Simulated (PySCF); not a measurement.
# The cost of calculations on C6H6N2O

C6H6N2O (SMILES CCC#Cc1ncon1) has 15 atoms, and is taken here as neutral and with spin multiplicity 1. An NMR calculation at the PBE0/pcSseg-1 level (183 basis functions) finished in 32 s in PySCF, on 1 thread of an Arm Neoverse V1.

Neighbour distances include: N–O 1.36 Å, C–O 1.33 Å, C–N 1.29 to 1.38 Å, C–C 1.20 to 1.53 Å. NMR calculations with field gradients, computed with PySCF 2.14.0 (with in-house routines). Settings: density fitting. Hardware for each run: 1 thread of an Arm Neoverse V1.

| Method | Basis | Mean C shielding (ppm) | Mean H shielding (ppm) | HOMO–LUMO gap (eV) | Wall time | Notes |
| --- | --- | --- | --- | --- | --- | --- |
| PBE | def2-SVP (156 functions) | 107.9 | 28.88 | 4.35 | 29 s | also a triplet excitation |
| PBE0 | pcSseg-1 (183 functions) | 95.3 | 28.68 | 6.38 | 32 s | also fields on a grid |

No cost ratio is given, since the runs differ in settings.

Each time is the wall time of a single run on a shared host, where other jobs can slow it. Results belong to these settings; their convergence is not shown here.
